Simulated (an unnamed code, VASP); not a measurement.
# Timings for Ti24H2O47: PBEsol, HSE06 and more

The system is a supercell of composition Ti24H2O47. A run at the HSE06 level (73 atoms, 1×1×1 shifted k mesh) finished in 24 s in the unnamed code, on one NVIDIA GB200 GPU and 8 threads of an Arm Neoverse V2.

Cell: 73 atoms, edges of 9.183, 9.183 and 8.817 Å, angles of 90°, 10.18 Å³ per atom. Single points with forces, populations and analysis of states, run with the unnamed code. Settings: a 1×1×1 shifted k mesh; no spin polarisation; symmetry off. Each run used one NVIDIA GB200 GPU and 8 threads of an Arm Neoverse V2.

| Method | Basis | Gap (eV) | Largest force (eV/Å) | Wall time |
| --- | --- | --- | --- | --- |
| r²SCAN | PAW, 500 eV | 0.03 | 0.745 | 3.6 s |
| HSE06 | PAW, 420 eV | 0.31 | 0.682 | 24 s |

No cost ratio is given, since the runs differ in settings. At one k point in this cell, the results of HSE06 may be off. The forces show that the atoms are well away from equilibrium.

The cell is the same as above. Single point with forces and stress, computed with VASP 6.6.1. Settings: plane waves to 520 eV with PAW (H, O, Ti_sv); a 1×1×1 shifted k mesh; no spin polarisation; symmetry off. PBEsol result: gap 0.01 eV, pressure 2.3 GPa, largest force 0.145 eV/Å.

A busy host probably lengthened the run of PBEsol.

The HSE06 run was launched with `dft run in.yaml --threads 8 --pin off --max-ram 118750MiB --runs-dir r --events-out ev --progress --plain --backend cuda --devices 0, --max-vram 170GiB`.

Times are wall-clock times, each measured once on a host shared with other jobs, which makes it rough. Other jobs may have used the GPU too. The unnamed code was a development build of December 2026, and later builds may differ in speed. Gaps lie between the cell's highest filled and lowest empty level on the k mesh. The 1×1×1 mesh is coarse, and a denser one would cost more. The results hold for the settings shown, and need not be converged.
